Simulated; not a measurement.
# How long does r²SCAN take for CB2Si?

CB2Si (SMILES B#C[Si]#B) has 4 atoms, and is taken here as neutral and with spin multiplicity 3, which need not be its ground state. A run at the r²SCAN-D4/def2-SVP level (60 basis functions) finished in 3.9 s, on 1 thread of an Arm Neoverse V1. Every run below took under ten seconds.

Neighbour distances: Si–C 1.78 Å, B–Si 1.83 Å, B–C 1.35 Å. Single points, run with an electronic-structure code. Settings: unrestricted. Hardware for each run: 1 thread of an Arm Neoverse V1.
- r²SCAN-D4 (def2-SVP, 60 functions; no search from other starts): 3.9 s; energy −376.71399 hartree
- HF (STO-3G, 24 functions): 1.9 s; energy −371.31162 hartree

No ratio is drawn from the two times, since the runs differ in settings. ⟨S²⟩ of the unrestricted determinant reaches 3.53, against 2.00 for a pure spin state.

The r²SCAN-D4/def2-SVP run was launched with `dft run input.yaml --threads 1 --pin off --max-ram 2610MiB --events-out events.jsonl --progress --plain --runs-dir runs`.

Each time is the wall time of a single run on a host shared with other jobs, which makes it rough. The times of the program are those of a development build of December 2026. Unless noted, its times include a search for a lower state from other starts. The results hold for the settings shown, and need not be converged.
